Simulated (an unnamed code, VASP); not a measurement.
# LiF: results and run times by method

The system is a slab of composition LiF. A run at the HSE06 level (2 atoms, 6×6×1 k mesh) needed 15 s in the unnamed code, on one NVIDIA H100 GPU and 2 threads of an AMD EPYC 7R13 (Zen 3).

Cell: 2 atoms, edges of 3.086, 3.086 and 24.600 Å, angles of 90°, 90° and 120°. Single points with forces, stress and bands on a path, run with the unnamed code. Settings: no spin polarisation.

| Method | Basis | k mesh | Gap (eV) | Wall time | Hardware | Notes |
| --- | --- | --- | --- | --- | --- | --- |
| PBE | PAW, 420 eV | 12×12×1 | 6.80 | 2.5 s | 2 threads, AMD EPYC 7R13 (Zen 3) | also fields on a grid |
| r²SCAN | PAW, 500 eV | 12×12×1 | 7.72 | 5.2 s | 2 threads, AMD EPYC 7R13 (Zen 3) | also fields on a grid |
| HF | PAW, 420 eV | 6×6×1 | 15.35 | 31 s | 1 × NVIDIA H100 + 2 threads, AMD EPYC 7R13 (Zen 3) |  |
| HSE06 | PAW, 420 eV | 6×6×1 | 8.65 | 15 s | 1 × NVIDIA H100 + 2 threads, AMD EPYC 7R13 (Zen 3) |  |
| PBE0 | PAW, 420 eV | 6×6×1 | 9.34 | 21 s | 1 × NVIDIA H100 + 2 threads, AMD EPYC 7R13 (Zen 3) |  |

No ratio to PBE is drawn for r²SCAN, HSE06 or PBE0, since the runs differ in hardware or settings.

Another structure of this composition, at the start: 2 atoms, edges of 3.118, 3.118 and 24.600 Å, angles of 90°, 90° and 120°. Relaxations of the atoms and part of the cell, run with the unnamed code. Settings: a 12×12×1 k mesh; no spin polarisation. Hardware for each run: one NVIDIA H100 GPU and 2 threads of an AMD EPYC 7R13 (Zen 3).

| Method | Basis | Gap (eV) | Wall time |
| --- | --- | --- | --- |
| LDA | PAW, 420 eV | 7.08 | 12 s |
| r²SCAN | PAW, 500 eV | 7.71 | 7.5 s |

No ratio is drawn from the two times, since the runs differ in settings.

Cell: 2 atoms, edges of 3.086, 3.086 and 24.600 Å, angles of 90°, 90° and 120°. Single points with forces and stress, computed with VASP 6.6.1. Settings: no spin polarisation.

| Method | Basis | k mesh | Gap (eV) | Hardware |
| --- | --- | --- | --- | --- |
| PBE | PAW (F, Li_sv), 650 eV | 12×12×1 | 6.80 | 1 MPI rank, Intel Xeon (Emerald Rapids) |
| r²SCAN | PAW (F, Li_sv), 720 eV | 12×12×1 | 7.75 | 1 MPI rank, AMD EPYC (Zen 5) |
| HF | PAW (F, Li_sv), 650 eV | 6×6×1 | 15.23 | 1 MPI rank, Intel Xeon |
| HSE06 | PAW (F, Li_sv), 650 eV | 6×6×1 | 8.64 | 1 MPI rank, Intel Xeon |

Each step of the HSE06 (VASP) run was launched with `mpirun -np 1 vasp_std > vasp.out`.

Times are wall-clock times, each measured once on a host shared with other jobs, which makes it rough. Other jobs may have used the GPU too. The unnamed code was a development build of December 2026, and later builds may differ in speed. Gaps lie between the cell's highest filled and lowest empty level on the k mesh. Results belong to these settings; their convergence is not shown here.
